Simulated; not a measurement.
# GdPd: results and run times by method

The system is a crystal of composition GdPd. A run at the r²SCAN level (2 atoms, 10×10×10 k mesh) took 16 s, on 2 threads of an Arm Neoverse V2. Every run below took under a minute.

Cell: 2 atoms, space group Pm-3m, edges of 3.547 Å, angles of 90°, 22.30 Å³ per atom. Single points with forces, stress and populations, run with an electronic-structure code. Settings: spin-polarised. Hardware for each run: 2 threads of an Arm Neoverse V2.

| Method | Basis | k mesh | Gap (eV) | Pressure (GPa) | Net moment (μB) | Wall time |
| --- | --- | --- | --- | --- | --- | --- |
| PBE | PAW, 420 eV | 6×6×6 | none | 0.0 | 7.06 | 2.6 s |
| r²SCAN | PAW, 500 eV | 10×10×10 | none | −1.3 | 7.38 | 16 s |

No ratio is drawn from the two times, since the runs differ in settings.

The r²SCAN run was launched with `dft run input.yaml --threads 2 --pin off --max-ram 2662MiB --backend cpu --events-out ev --progress --plain --runs-dir out`.

Times are wall-clock times, each measured once on a host shared with other jobs, which makes it rough. The program was a development build of December 2026, and later builds may differ in speed. With spin, its times can include a search for a lower state. The results hold for the settings shown, and need not be converged.
